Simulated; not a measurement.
# What PBE and r²SCAN cost for Ga35C3N34

The system is a supercell of composition Ga35C3N34 with a charge of −1 per cell. A relaxation of the atoms at the r²SCAN level (72 atoms, 2×2×2 k mesh) took 6.4 min, on 8 threads of an Arm Neoverse V2. Every run below took under ten minutes.

Starting cell: 72 atoms, edges of 9.549, 9.549 and 10.367 Å, angles of 90°, 90° and 120°, 11.37 Å³ per atom. Relaxation of the atoms, run with an electronic-structure code. Settings: plane waves to 520 eV with PAW; a 2×2×2 k mesh; no spin polarisation. r²SCAN took 6.4 min on 8 threads of an Arm Neoverse V2. Result: gap 1.58 eV.

Another structure of this composition, at the start: 72 atoms, edges of 9.654, 9.654 and 10.486 Å, angles of 90°, 90° and 120°, 11.76 Å³ per atom. Relaxation of the atoms, run with an electronic-structure code. Settings: plane waves to 480 eV with PAW; a 2×2×2 k mesh; no spin polarisation. PBE took 84 s on 16 threads of an Intel Xeon 6975P-C (Granite Rapids). Result: gap 1.28 eV.

The r²SCAN run was launched with `dft run input.yaml --threads 8 --pin off --max-ram 20480MiB --backend cpu --events-out ev --progress --plain --runs-dir out`.

Each time is the wall time of a single run on a shared host, where other jobs can slow it. The program was a development build of December 2026, and later builds may differ in speed. Gaps lie between the cell's highest filled and lowest empty level on the k mesh. Results belong to these settings; their convergence is not shown here.
